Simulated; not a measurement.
# How long does G₀W₀@PBE take for GeS?

The system is a crystal of composition GeS. A run at the G₀W₀@PBE level (4 atoms, 6×6×2 k mesh) needed 11 min, on 2 threads of an Intel Xeon 6975P-C (Granite Rapids).

Cell: 4 atoms, space group P6_3/mmc, edges of 4.550, 4.550 and 5.439 Å, angles of 90°, 90° and 120°, 24.38 Å³ per atom. Single points, run with an electronic-structure code. Settings: no spin polarisation.

| Method | Basis | k mesh | Gap (eV) | Pressure (GPa) | Wall time | Hardware | Notes |
| --- | --- | --- | --- | --- | --- | --- | --- |
| PBE | PAW, 420 eV | 6×6×4 | 0.60 | 1.2 | 1.4 s | 4 threads, AMD EPYC 7R43 (Zen 3) | also forces, stress and fields on a grid |
| r²SCAN | PAW, 500 eV | 6×6×4 | 0.59 | 0.0 | 4.0 s | 2 threads, Arm Neoverse V1 | also forces and stress |
| HSE06 | PAW, 420 eV | 6×6×2 | 0.99 | 1.0 | 22 s | 4 threads, AMD EPYC 7R43 (Zen 3) | also forces, stress and fields on a grid |
| HSE06 | PAW, 420 eV | 6×6×4 | 0.98 | 0.3 | 2.5 min | 2 threads, Intel Xeon Platinum 8375C (Ice Lake) | also forces, stress and bands on a path |
| PBE0 | PAW, 420 eV | 6×6×4 | 1.60 | 0.3 | 2.7 min | 2 threads, Intel Xeon Platinum 8375C (Ice Lake) | also forces, stress and bands on a path |
| G₀W₀@HSE06 | PAW, 420 eV | 6×6×2 | 0.81 | – | 5.0 min | 2 threads, Intel Xeon 6975P-C (Granite Rapids) | 366 empty bands; screening to 140 eV; contour deformation |
| G₀W₀@LDA | PAW, 420 eV | 6×6×2 | 0.65 | – | 2.4 min | 2 threads, Intel Xeon 6975P-C (Granite Rapids) | 366 empty bands; screening to 140 eV; contour deformation |
| G₀W₀@PBE | PAW, 420 eV | 6×6×2 | 0.71 | – | 11 min | 2 threads, Intel Xeon 6975P-C (Granite Rapids) | 673 empty bands; screening to 210 eV; contour deformation |

No ratio to PBE is drawn for the higher levels, since the runs differ in hardware or settings. From PBE to HSE06 (6×6×4 mesh) the gap goes from 0.60 to 0.98 eV. The 0.81 eV of G₀W₀@HSE06 is a quasiparticle gap; its starting point has 0.99 eV.

Starting cell: 4 atoms, space group P6_3/mmc, edges of 4.593, 4.593 and 5.468 Å, angles of 90°, 90° and 120°, 24.97 Å³ per atom. Relaxations of cell and atoms, run with an electronic-structure code. Settings: a 6×6×4 k mesh; no spin polarisation. Each run used 2 threads of an Intel Xeon Platinum 8375C (Ice Lake).

| Method | Basis | Relaxed volume (Å³/atom) | Gap (eV) | Wall time |
| --- | --- | --- | --- | --- |
| PBEsol | PAW, 420 eV | 23.73 | 0.39 | 4.7 s |
| r²SCAN | PAW, 500 eV | 24.38 | 0.59 | 11 s |

No ratio is drawn from the two times, since the runs differ in settings.

The G₀W₀@PBE run was launched with `dft run input.yaml --threads 2 --pin off --max-ram 3686MiB --backend cpu --events-out ev --progress --plain --runs-dir out`.

Each time is the wall time of a single run on a host shared with other jobs, which makes it rough. The program was a development build of December 2026, and later builds may differ in speed. Gaps are read on the k mesh, which can miss the band edges. The results hold for the settings shown, and need not be converged.
